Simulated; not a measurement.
# Timings for CoSBr: PBE and r²SCAN

The system is a sheet of composition CoSBr. A run at the r²SCAN level (3 atoms, 12×12×1 k mesh) took 3.8 min, on 1 thread of an Intel Xeon at 2.5 GHz (Skylake/Cascade Lake).

Cell: 3 atoms, edges of 3.355, 3.355 and 28.797 Å, angles of 90°, 90° and 120°. Single points with forces, stress, bands on a path, DOS, Bader charges, populations and fields on a grid, run with an electronic-structure code. Settings: a 12×12×1 k mesh; no spin polarisation. Each one ran with 1 thread of an Intel Xeon at 2.5 GHz (Skylake/Cascade Lake).
- PBE (plane waves to 420 eV with PAW): 2.5 min; gap 0.69 eV, largest force 0.003 eV/Å
- r²SCAN (plane waves to 500 eV with PAW): 3.8 min; gap 1.08 eV, largest force 0.384 eV/Å

No ratio is drawn from the two times, since the runs differ in settings.

The r²SCAN run was launched with `dft run input.yaml --threads 1 --pin off --max-ram 2560MiB --backend cpu --events-out ev --progress --plain --runs-dir out`.

Each time is the wall time of a single run on a shared host, where other jobs can slow it. The times of the program are those of a development build of December 2026. Gaps are read on the k mesh, which can miss the band edges. Results belong to these settings; their convergence is not shown here.
